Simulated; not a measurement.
# Bi3S3 at 8 levels of theory: results, times and hardware

Bi3S3 has 6 atoms, and is taken here with a charge of +1 and with spin multiplicity 1. A run at the CCSD(T)/def2-SVP level (132 basis functions) needed 68 s, on 4 threads of an Arm Neoverse N1, building on an earlier run. Every run below took under five minutes.

Neighbour distances: Bi–Bi 3.51 Å, Bi–S 2.36 to 3.00 Å. Single points, run with an electronic-structure code. Settings: no search from other starts; core potential; started from an earlier run. Each run used 4 threads of an Arm Neoverse N1.

| Method | Basis | Energy (hartree) | Correlation energy (hartree) | HOMO–LUMO gap (eV) | Wall time | Notes |
| --- | --- | --- | --- | --- | --- | --- |
| BLYP-D4 | def2-TZVP (261 functions) | −1838.40880 | – | 0.41 | 7.5 s |  |
| PBE-D4 | def2-TZVP (261 functions) | −1838.05300 | – | 0.46 | 9.5 s | also forces |
| r²SCAN-D4 | def2-TZVP (261 functions) | −1838.65998 | – | 0.66 | 20 s |  |
| CAM-B3LYP-D4 | def2-TZVP (261 functions) | −1838.35361 | – | 3.58 | 26 s |  |
| PBE0-D4 | def2-TZVP (261 functions) | −1838.03073 | – | 1.74 | 25 s |  |
| PBE-QIDH | def2-TZVP (261 functions) | −1837.06977 | – | – | 29 s | 27 frozen orbitals |
| MP2 | def2-TZVP (261 functions) | −1834.96241 | −1.79402 | – | 29 s | 27 frozen orbitals |
| CCSD(T) | def2-SVP (132 functions) | −1833.52391 | −0.79540 | – | 68 s | 27 frozen orbitals |

No ratio to PBE-D4/def2-TZVP is drawn for the higher levels, since the runs differ in settings.

The CCSD(T)/def2-SVP run was launched with `dft run in.yaml --threads 4 --pin off --events-out ev --progress --plain --max-ram 4787MiB`.

Each time is the wall time of a single run on a shared host, where other jobs can slow it. The times of the program are those of a development build of December 2026. Results belong to these settings; their convergence is not shown here.
